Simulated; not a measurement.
# What PBE and CCSD(T) cost for BSiNH6Se

BSiNH6Se (SMILES NB[SiH2][SeH]) has 10 atoms, and is taken here as neutral and with spin multiplicity 1. A run at the CCSD(T)/def2-TZVPP level (236 basis functions) needed 2.3 min, on 4 threads of an Arm Neoverse V1.

Neighbour distances include: Si–Se 2.30 Å, B–Si 2.01 Å, B–N 1.39 Å, Se–H 1.47 Å. Single points, computed with an electronic-structure code. Each run used 4 threads of an Arm Neoverse V1.

| Method | Basis | Energy (hartree) | Correlation energy (hartree) | HOMO–LUMO gap (eV) | Dipole (D) | Wall time | Notes |
| --- | --- | --- | --- | --- | --- | --- | --- |
| PBE-D4 | def2-TZVPP (236 functions) | −2773.73729 | – | 3.67 | 3.43 | 2.5 s | also forces |
| r²SCAN-D4 | def2-TZVPP (236 functions) | −2774.27150 | – | 4.16 | 3.48 | 4.8 s | also forces |
| B3LYP-D4 | def2-TZVPP (236 functions) | −2774.43857 | – | 5.27 | 3.41 | 4.6 s | also forces |
| PBE0-D4 | def2-TZVPP (236 functions) | −2773.85605 | – | 5.67 | – | 3.2 s |  |
| ωB97X-V | def2-TZVPP (236 functions) | −2774.06796 | – | 10.04 | – | 8.0 s |  |
| B2PLYP | def2-TZVPP (236 functions) | −2773.78370 | – | – | – | 5.5 s | 16 frozen orbitals |
| MP2 | def2-QZVPP (453 functions) | −2772.61942 | −1.04991 | – | – | 22 s | 16 frozen orbitals |
| CCSD(T) | def2-TZVPP (236 functions) | −2772.29739 | −0.78810 | – | – | 2.3 min | 16 frozen orbitals |

On like hardware and at like settings, r²SCAN-D4/def2-TZVPP took about 1.9 times as long as PBE-D4/def2-TZVPP, and B3LYP-D4/def2-TZVPP about 1.8 times. No ratio to PBE-D4/def2-TZVPP is drawn for the other higher levels, since the runs differ in settings.

The CCSD(T)/def2-TZVPP run was launched with `dft run in.yaml --threads 4 --pin off --events-out ev --progress --plain --max-ram 10444MiB`.

Each time is the wall time of a single run on a host shared with other jobs, which makes it rough. The program was a development build of December 2026, and later builds may differ in speed. Unless noted, its times include a search for a lower state from other starts. Results belong to these settings; their convergence is not shown here.
